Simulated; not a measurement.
# C2H2FNO at 2 levels of theory: results, times and hardware

C2H2FNO has 7 atoms, and is taken here with a charge of −1 and with spin multiplicity 2. A run at the r²SCANh/6-31++G** level (102 basis functions) needed 30 s, on 2 threads of an Arm Neoverse V1.

Neighbour distances include: C–F 1.29 Å, C–O 1.34 to 1.48 Å, C–N 1.27 to 1.47 Å, C–C 1.81 Å. Single points, computed with an electronic-structure code. Settings: unrestricted. Each run used 2 threads of an Arm Neoverse V1.
- PBE-D4 (def2-TZVPD, 209 functions; scalar-relativistic): 32 s; energy −307.13863 hartree
- r²SCANh (6-31++G**, 102 functions): 30 s; energy −306.98986 hartree

No cost ratio is given, since the runs differ in settings.

The r²SCANh/6-31++G** run was launched with `dft run in.yaml --threads 2 --pin off --events-out ev --progress --plain --max-ram 4352MiB`.

Times are wall-clock times, each measured once on a shared host, where other jobs can slow it. The times of the program are those of a development build of December 2026. Unless noted, its times include a search for a lower state from other starts. The results hold for the settings shown, and need not be converged.
